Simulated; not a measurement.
How long does CCSD(T) take for CHBCl2O?

CHBCl2O (SMILES ClC1(Cl)BO1) has 6 atoms, and is taken here as neutral and with spin multiplicity 1. A run at the CCSD(T)/def2-TZVPP level (191 basis functions) needed 50 s, on 2 threads of an AMD EPYC 7B13 (Zen 3). Every run below took under a minute.

Neighbour distances include: C–Cl 1.74 Å, C–O 1.45 Å, B–O 1.34 Å, B–C 1.51 Å. Single points, run with an electronic-structure code. Each one ran with 2 threads of an AMD EPYC 7B13 (Zen 3).

Method      Basis                       Energy (hartree)  Correlation energy (hartree)  HOMO–LUMO gap (eV)  Dipole (D)  Wall time  Notes
LDA         def2-TZVPP (191 functions)  −1055.12198       –                             4.31                –           1.1 s
revPBE-D4   def2-TZVPP (191 functions)  −1059.05673       –                             4.51                –           1.8 s
B97M-V      def2-TZVPP (191 functions)  −1058.99432       –                             5.11                –           8.0 s
r²SCAN-D4   def2-TZVPP (191 functions)  −1059.11075       –                             5.03                1.69        4.5 s      also forces
HSE06-D4    def2-TZVPP (191 functions)  −1058.76477       –                             6.00                –           2.9 s
PBE0-D4     def2-TZVPP (191 functions)  −1058.78727       –                             6.80                –           2.7 s
r²SCANh-D4  def2-TZVPP (191 functions)  −1059.09903       –                             5.88                –           4.4 s
PBE-QIDH    def2-TZVPP (191 functions)  −1058.59058       –                             –                   –           4.8 s      13 frozen orbitals
MP2         def2-QZVPP (341 functions)  −1058.01541       −0.93859                      –                   –           13 s       13 frozen orbitals
RPA@PBE     def2-TZVPP (191 functions)  −1058.35875       −1.37261                      –                   –           3.8 s      13 frozen orbitals
CCSD(T)     def2-TZVPP (191 functions)  −1057.98494       −0.93989                      –                   –           50 s       13 frozen orbitals

At the same numerical settings on the same kind of machine, PBE-QIDH/def2-TZVPP took about 4.4 times as long as LDA/def2-TZVPP, RPA@PBE/def2-TZVPP about 3.4 times and CCSD(T)/def2-TZVPP about 45 times. No ratio to LDA/def2-TZVPP is drawn for r²SCAN-D4/def2-TZVPP or MP2/def2-QZVPP, since the runs differ in settings.

The CCSD(T)/def2-TZVPP run was launched with:
    dft run in.yaml --threads 2 --pin off --events-out ev --progress --plain --max-ram 4352MiB

Each time is the wall time of a single run on a host shared with other jobs, which makes it rough. The times of the program are those of a development build of December 2026. Unless noted, its times include a search for a lower state from other starts. The results hold for the settings shown, and need not be converged.
